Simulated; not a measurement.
# The cost of calculations on C4H9FOS

C4H9FOS (SMILES CS(=O)C(C)(C)F) has 16 atoms, and is taken here as neutral and with spin multiplicity 1. A run at the CCSD(T)/def2-SVP level (147 basis functions) needed 32 s, on 4 threads of an Arm Neoverse V2. Every run below took under a minute.

Neighbour distances include: S–O 1.51 Å, C–S 1.81 to 1.89 Å, C–F 1.38 Å, C–C 1.50 to 1.51 Å. Single points, run with an electronic-structure code. Each run used 4 threads of an Arm Neoverse V2.

| Method | Basis | Energy (hartree) | Correlation energy (hartree) | Wall time | Notes |
| --- | --- | --- | --- | --- | --- |
| MP2 | def2-TZVPP (354 functions) | −730.02208 | −1.37313 | 8.4 s | 11 frozen orbitals |
| CCSD(T) | def2-SVP (147 functions) | −729.27489 | −1.18335 | 32 s | 11 frozen orbitals |

No cost ratio is given, since the runs differ in settings.

Another geometry was used too. Neighbour distances include: S–O 1.46 Å, C–S 1.84 to 1.92 Å, C–F 1.38 Å, C–C 1.51 Å. Single point, run with an electronic-structure code. Settings: def2-SVP (147 functions); no search from other starts. r²SCAN-D4 took 1.9 s on 4 threads of an Arm Neoverse V2. Result: energy −730.47563 hartree.

The CCSD(T)/def2-SVP run was launched with `dft run input.yaml --threads 4 --pin off --max-ram 7830MiB --events-out events.jsonl --progress --plain --runs-dir runs`.

Each time is the wall time of a single run on a host shared with other jobs, which makes it rough. The program was a development build of December 2026, and later builds may differ in speed. Unless noted, its times include a search for a lower state from other starts. Results belong to these settings; their convergence is not shown here.
